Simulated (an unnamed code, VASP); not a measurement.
# The cost of calculations on PbGe2P2

The system is a crystal of composition PbGe2P2. A relaxation of cell and atoms at the r²SCAN+rVV10 level (10 atoms, 4×4×8 k mesh) needed 95 s in the unnamed code, on 4 threads of an Arm Neoverse V2.

Starting cell: 10 atoms, space group P4/mbm, edges of 7.661, 7.661 and 3.366 Å, angles of 90°, 19.75 Å³ per atom. Relaxation of cell and atoms, computed with the unnamed code. Settings: plane waves to 500 eV with PAW; a 4×4×8 k mesh; no spin polarisation. r²SCAN+rVV10 took 95 s on 4 threads of an Arm Neoverse V2. Result: relaxed volume 20.66 Å³/atom, no gap.

The cell is the same as at the start above. Single point with forces and stress, run with VASP 6.6.1. Settings: plane waves to 500 eV with PAW (Ge_d, P, Pb_d); a 4×4×6 k mesh; no spin polarisation; PBEsol. Result: no gap, pressure 0.0 GPa.

The r²SCAN+rVV10 run was launched with `dft run input.yaml --threads 4 --pin off --max-ram 4608MiB --backend cpu --events-out ev --progress --plain --runs-dir out`.

Times are wall-clock times, each measured once on a host shared with other jobs, which makes it rough. The unnamed code was a development build of December 2026, and later builds may differ in speed. The results hold for the settings shown, and need not be converged.
